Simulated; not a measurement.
# HfAs: results and run times by method

The system is a crystal of composition HfAs. A relaxation of cell and atoms at the r²SCAN level (8 atoms, 12×12×4 k mesh) took 6.6 min, on 1 thread of an Arm Neoverse V2. Every run below took under ten minutes.

Starting cell: 8 atoms, space group P6_3/mmc, edges of 3.787, 3.787 and 12.682 Å, angles of 90°, 90° and 120°, 19.69 Å³ per atom. Relaxations of cell and atoms, run with an electronic-structure code. Settings: a 12×12×4 k mesh; no spin polarisation. Each run used 1 thread of an Arm Neoverse V2.
- PBE (plane waves to 420 eV with PAW): 4.5 min; relaxed volume 20.02 Å³/atom, no gap
- r²SCAN (plane waves to 500 eV with PAW): 6.6 min; relaxed volume 19.76 Å³/atom, no gap

No cost ratio is given, since the runs differ in settings.

The r²SCAN run was launched with `dft run input.yaml --threads 1 --pin off --max-ram 2560MiB --backend cpu --events-out ev --progress --plain --runs-dir out`.

Times are wall-clock times, each measured once on a host shared with other jobs, which makes it rough. The program was a development build of December 2026, and later builds may differ in speed. The results hold for the settings shown, and need not be converged.
